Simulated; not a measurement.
# How long does PBE0 take for C12H9IO?

C12H9IO has 23 atoms, and is taken here with a charge of −1 and with spin multiplicity 2. A run at the PBE0-D4/def2-SVP level (253 basis functions) took 22 s, on 4 threads of an Arm Neoverse V2.

Neighbour distances include: O–I 2.15 Å, C–I 2.11 to 2.18 Å, C–C 1.38 to 1.47 Å, O–H 0.97 Å. Single points, run with an electronic-structure code. Settings: def2-SVP (253 functions); unrestricted; no search from other starts; core potential. Each one ran with 4 threads of an Arm Neoverse V2.
- PBE-D4 (started from an earlier run): 13 s; energy −834.50274 hartree
- BHLYP-D4 (started from an earlier run): 20 s; energy −834.77257 hartree
- PBE0-D4: 22 s; energy −834.55458 hartree

No ratio to PBE-D4 is drawn for BHLYP-D4 or PBE0-D4, because of different settings or a start from an earlier run. The highest filled level lies above zero in at least one run, where the extra charge is then held only by the finite basis.

The PBE0-D4 run was launched with `dft run in.yaml --threads 4 --pin off --events-out ev --progress --plain --max-ram 6963MiB`.

Times are wall-clock times, each measured once on a host shared with other jobs, which makes it rough. The times of the program are those of a development build of December 2026. The results hold for the settings shown, and need not be converged.
